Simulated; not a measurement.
# What PBE and r²SCAN cost for CaPt2

The system is a crystal of composition CaPt2. A relaxation of cell and atoms at the r²SCAN level (6 atoms, 8×8×8 k mesh) took 54 s, on 1 thread of an Intel Xeon Platinum 8488C (Sapphire Rapids).

Starting cell: 6 atoms, space group Fd-3m, edges of 5.417 Å, angles of 60°, 18.73 Å³ per atom. Relaxations of cell and atoms, run with an electronic-structure code. Settings: an 8×8×8 k mesh; no spin polarisation.
- PBE-D3(BJ) (plane waves to 420 eV with PAW): 48 s on 1 thread of an Intel Xeon Platinum 8259CL (Cascade Lake); relaxed volume 18.41 Å³/atom, no gap
- r²SCAN (plane waves to 500 eV with PAW): 54 s on 1 thread of an Intel Xeon Platinum 8488C (Sapphire Rapids); relaxed volume 18.66 Å³/atom, no gap

No ratio is drawn from the two times, since the runs differ in hardware and settings.

The r²SCAN run was launched with `dft run input.yaml --threads 1 --pin off --max-ram 2560MiB --backend cpu --events-out ev --progress --plain --runs-dir out`.

Times are wall-clock times, each measured once on a shared host, where other jobs can slow it. The times of the program are those of a development build of December 2026. The results hold for the settings shown, and need not be converged.
